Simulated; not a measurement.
# C3H3NO at 4 levels of theory: results, times and hardware

C3H3NO (SMILES N#CCC=O) has 8 atoms, and is taken here as neutral and with spin multiplicity 1. A run at the MP2/def2-TZVPP level (197 basis functions) finished in 1.3 s, on 4 threads of an Intel Xeon Platinum 8488C (Sapphire Rapids). Every run below took under ten seconds.

Neighbour distances: C–O 1.20 Å, C–N 1.16 Å, C–C 1.46 to 1.53 Å, C–H 1.11 to 1.12 Å. Single points, run with an electronic-structure code. Each run used 4 threads of an Intel Xeon Platinum 8488C (Sapphire Rapids).
- PBE0 (def2-TZVPD, 215 functions; also forces): 1.7 s; energy −245.87338 hartree, HOMO–LUMO gap 6.81 eV, dipole 5.28 D
- MP2 (def2-TZVPP, 197 functions; 5 frozen orbitals): 1.3 s; energy −245.62095 hartree, correlation energy −0.88630 hartree
- CCSD(T) (def2-SVP, 85 functions; 5 frozen orbitals): 1.4 s; energy −245.22492 hartree, correlation energy −0.77673 hartree

No ratio to PBE0/def2-TZVPD is drawn for MP2/def2-TZVPP or CCSD(T)/def2-SVP, since the runs differ in settings.

Another geometry was used too. Neighbour distances: C–O 1.19 Å, C–N 1.14 Å, C–C 1.44 to 1.52 Å, C–H 1.09 to 1.11 Å. Single point, run with an electronic-structure code. Settings: def2-SVP (85 functions); no search from other starts. r²SCAN-D4 took 0.48 s on 4 threads of an Intel Xeon Platinum 8488C (Sapphire Rapids). Result: energy −245.73490 hartree.

The MP2/def2-TZVPP run was launched with `dft run input.yaml --threads 4 --pin off --max-ram 8700MiB --events-out events.jsonl --progress --plain --runs-dir runs`.

Times are wall-clock times, each measured once on a host shared with other jobs, which makes it rough. The times of the program are those of a development build of December 2026. Unless noted, its times include a search for a lower state from other starts. The results hold for the settings shown, and need not be converged.
